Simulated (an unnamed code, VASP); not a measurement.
# What r²SCAN cost for W4

The system is a slab of composition W4. A run at the r²SCAN+rVV10 level (4 atoms, 12×12×1 k mesh) needed 34 s in the unnamed code, on 4 threads of an AMD EPYC 7R43 (Zen 3).

Starting cell: 4 atoms, edges of 2.827, 2.827 and 28.538 Å, angles of 90°, 90° and 109.5°. Relaxation of the atoms, run with VASP 6.6.1. Settings: plane waves to 520 eV with PAW (W_sv); a 12×12×1 k mesh; no spin polarisation; PBE-D3(BJ) with 2 MPI ranks on an Intel Xeon Platinum 8488C (Sapphire Rapids). Result: no gap.

Another structure of this composition: 4 atoms, edges of 3.193, 3.193 and 26.758 Å, angles of 90°. Single point with forces and fields on a grid, computed with the unnamed code. Settings: plane waves to 500 eV with PAW (an earlier set); a 12×12×1 k mesh; no spin polarisation. r²SCAN+rVV10 took 34 s on 4 threads of an AMD EPYC 7R43 (Zen 3). Result: no gap, largest force 0.193 eV/Å.

The r²SCAN+rVV10 run was launched with `dft run input.yaml --threads 4 --pin off --max-ram 10240MiB --backend cpu --events-out ev --progress --plain --runs-dir out`.

Times are wall-clock times, each measured once on a shared host, where other jobs can slow it. The unnamed code was a development build of December 2026, and later builds may differ in speed. The results hold for the settings shown, and need not be converged.
